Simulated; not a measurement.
# CH4O2Zn: results and run times by method

CH4O2Zn has 8 atoms, and is taken here as neutral and with spin multiplicity 1. A run at the r²SCAN-D4/def2-SVP level (93 basis functions) finished in 1.8 s, on 2 threads of an Arm Neoverse V1.

Neighbour distances: Zn–O 1.79 Å, Zn–C 2.04 Å, C–O 1.28 Å, O–H 0.95 to 0.99 Å. No bond of normal length joins CH2O2Zn, H and H, which come within 0.80 Å. Single points, computed with an electronic-structure code. Each one ran with 2 threads of an Arm Neoverse V1.
- r²SCAN-D4 (def2-SVP, 93 functions; no search from other starts): 1.8 s; energy −1969.66045 hartree, HOMO–LUMO gap 1.72 eV
- HF (STO-3G, 37 functions): 1.2 s; energy −1944.50308 hartree

No ratio is drawn from the two times, since the runs differ in settings.

The r²SCAN-D4/def2-SVP run was launched with `dft run input.yaml --threads 2 --pin off --max-ram 5220MiB --events-out events.jsonl --progress --plain --runs-dir runs`.

Times are wall-clock times, each measured once on a shared host, where other jobs can slow it. The times of the program are those of a development build of December 2026. Unless noted, its times include a search for a lower state from other starts. Results belong to these settings; their convergence is not shown here.
